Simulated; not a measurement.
# How long does r²SCAN take for C4H3BrN2S?

C4H3BrN2S (SMILES C=Nc1cnc(Br)s1) has 11 atoms, and is taken here as neutral and with spin multiplicity 1. A run at the r²SCAN-D4/def2-SVP level (149 basis functions) finished in 2.6 s, on 4 threads of an Arm Neoverse V1.

Neighbour distances include: C–Br 1.86 Å, C–S 1.74 to 1.75 Å, C–N 1.26 to 1.36 Å, C–C 1.38 Å. Single points, computed with an electronic-structure code. Each one ran with 4 threads of an Arm Neoverse V1.

| Method | Basis | Energy (hartree) | Wall time | Notes |
| --- | --- | --- | --- | --- |
| r²SCAN-D4 | def2-SVP (149 functions) | −3235.22759 | 2.6 s | no search from other starts |
| HF | STO-3G (60 functions) | −3196.62244 | 0.32 s |  |

No cost ratio is given, since the runs differ in settings.

The r²SCAN-D4/def2-SVP run was launched with `dft run input.yaml --threads 4 --pin off --max-ram 7830MiB --events-out events.jsonl --progress --plain --runs-dir runs`.

Each time is the wall time of a single run on a host shared with other jobs, which makes it rough. The times of the program are those of a development build of December 2026. Unless noted, its times include a search for a lower state from other starts. Results belong to these settings; their convergence is not shown here.
